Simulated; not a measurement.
# C5H5FO3: results and run times by method

C5H5FO3 (SMILES C=CC1OC(=O)OC1F) has 14 atoms, and is taken here as neutral and with spin multiplicity 1. A run at the CCSD(T)/def2-SVP level (151 basis functions) took 93 s, on 2 threads of an Arm Neoverse V2. Every run below took under five minutes.

Neighbour distances: C–F 1.36 Å, C–O 1.18 to 1.43 Å, C–C 1.33 to 1.54 Å, C–H 1.09 to 1.10 Å. Single points, run with an electronic-structure code. Hardware for each run: 2 threads of an Arm Neoverse V2.

| Method | Basis | Energy (hartree) | Correlation energy (hartree) | Wall time | Notes |
| --- | --- | --- | --- | --- | --- |
| MP2 | def2-TZVPP (349 functions) | −518.20938 | −1.71981 | 18 s | 9 frozen orbitals |
| CCSD(T) | def2-SVP (151 functions) | −517.33073 | −1.45666 | 93 s | 9 frozen orbitals |

No ratio is drawn from the two times, since the runs differ in settings.

Another geometry was used too. Neighbour distances: C–F 1.37 Å, C–O 1.18 to 1.42 Å, C–C 1.32 to 1.55 Å, C–H 1.08 to 1.10 Å. Single point, run with an electronic-structure code. Settings: def2-SVP (151 functions); no search from other starts. r²SCAN-D4 took 3.3 s on 2 threads of an Arm Neoverse V2. Result: energy −518.39361 hartree, HOMO–LUMO gap 6.25 eV.

The CCSD(T)/def2-SVP run was launched with `dft run input.yaml --threads 2 --pin off --max-ram 5220MiB --events-out events.jsonl --progress --plain --runs-dir runs`.

Each time is the wall time of a single run on a shared host, where other jobs can slow it. The program was a development build of December 2026, and later builds may differ in speed. Unless noted, its times include a search for a lower state from other starts. Results belong to these settings; their convergence is not shown here.
